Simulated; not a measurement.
# How long does B3LYP take for AlNH3F?

AlNH3F has 6 atoms, and is taken here as neutral and with spin multiplicity 1. A geometry optimisation at the B3LYP/def2-SVP level (61 basis functions) needed 12 s, on 1 thread of an Arm Neoverse V2. Every run below took under a minute.

Neighbour distances at the start: Al–N 1.81 Å, F–H 0.93 Å, N–H 1.02 Å. No bond of normal length joins AlNH2 and HF, which come within 2.76 Å. Geometry optimisation, computed with an electronic-structure code. Settings: def2-SVP (61 functions). B3LYP took 12 s on 1 thread of an Arm Neoverse V2. Result: energy −398.65623 hartree, dipole 1.69 D.

Neighbour distances at the start: Al–N 1.83 Å, F–H 0.94 Å, N–H 1.02 to 1.03 Å. No bond of normal length joins AlNH2 and HF, which come within 2.76 Å. Geometry optimisation, run with an electronic-structure code. Settings: 6-31G* (55 functions). revPBE took 9.0 s on 1 thread of an Arm Neoverse V2. Result: energy −398.69801 hartree, dipole 1.42 D.

The B3LYP/def2-SVP run was launched with `dft run input.yaml --threads 1 --pin off --max-ram 2048MiB --backend cpu --events-out ev --progress --plain --runs-dir out`.

Each time is the wall time of a single run on a shared host, where other jobs can slow it. The times of the program are those of a development build of December 2026. Unless noted, its times include a search for a lower state from other starts. Results belong to these settings; their convergence is not shown here.
